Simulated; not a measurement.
How long does CCSD(T) take for CH4MgNSi?

CH4MgNSi has 8 atoms, and is taken here with a charge of +1 and with spin multiplicity 1. A run at the CCSD(T)/def2-TZVPP level (192 basis functions) finished in 53 s, on 2 threads of an Intel Xeon Platinum 8259CL (Cascade Lake). Every run below took under a minute.

Neighbour distances include: Si–N 1.64 Å, Si–C 1.67 Å, Mg–C 2.13 Å, Mg–H 1.67 Å. Single points, computed with an electronic-structure code. Settings: def2-TZVPP (192 functions). Each one ran with 2 threads of an Intel Xeon Platinum 8259CL (Cascade Lake).

Method     Energy (hartree)  Correlation energy (hartree)  HOMO–LUMO gap (eV)  Wall time  Notes
PBE-D4     −584.17011        –                             –                   2.4 s
r²SCAN-D4  −584.44765        –                             –                   3.8 s
B3LYP-D4   −584.60910        –                             –                   3.0 s
PBE0-D4    −584.21446        –                             3.64                3.0 s
ωB97M-V    −584.48211        –                             –                   9.5 s
CCSD(T)    −583.65779        −0.73630                      –                   53 s       8 frozen orbitals

With matching settings and hardware, r²SCAN-D4 took about 1.6 times as long as PBE-D4, ωB97M-V about 3.9 times and CCSD(T) about 22 times.

The CCSD(T) run was launched with:
    dft run in.yaml --threads 2 --pin off --events-out ev --progress --plain --max-ram 4352MiB

Times are wall-clock times, each measured once on a shared host, where other jobs can slow it. The program was a development build of December 2026, and later builds may differ in speed. Unless noted, its times include a search for a lower state from other starts. Results belong to these settings; their convergence is not shown here.
